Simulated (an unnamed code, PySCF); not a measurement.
# C3H4F2O: results and run times by method

C3H4F2O (SMILES O=CCC(F)F) has 10 atoms, and is taken here as neutral and with spin multiplicity 1.

Neighbour distances: C–F 1.35 to 1.36 Å, C–O 1.19 Å, C–C 1.51 to 1.52 Å, C–H 1.09 to 1.11 Å. Single points, run with the unnamed code. Hardware for each run: 2 threads of an Intel Xeon at 2.7 GHz.

| Method | Basis | Energy (hartree) | Wall time | Notes |
| --- | --- | --- | --- | --- |
| r²SCAN-D4 | def2-SVP (104 functions) | −391.13019 | 1.3 s | no search from other starts |
| HF | STO-3G (34 functions) | −384.42875 | 0.21 s |  |

No cost ratio is given, since the runs differ in settings.

Another geometry was used too. Neighbour distances: C–F 1.35 Å, C–O 1.19 Å, C–C 1.51 to 1.52 Å, C–H 1.09 to 1.11 Å. TDDFT calculation with polarisability and fields on a grid, computed with PySCF 2.14.0 (with in-house routines). Settings: def2-SVPD (161 functions); density fitting; PBE0 (6 singlets and 2 triplets). Result: lowest singlet excitation 4.24 eV, HOMO–LUMO gap 6.65 eV.

The r²SCAN-D4/def2-SVP run was launched with `dft run input.yaml --threads 2 --pin off --max-ram 4350MiB --events-out events.jsonl --progress --plain --runs-dir runs`.

Times are wall-clock times, each measured once on a host shared with other jobs, which makes it rough. The unnamed code was a development build of December 2026, and later builds may differ in speed. Unless noted, its times include a search for a lower state from other starts. The results hold for the settings shown, and need not be converged.
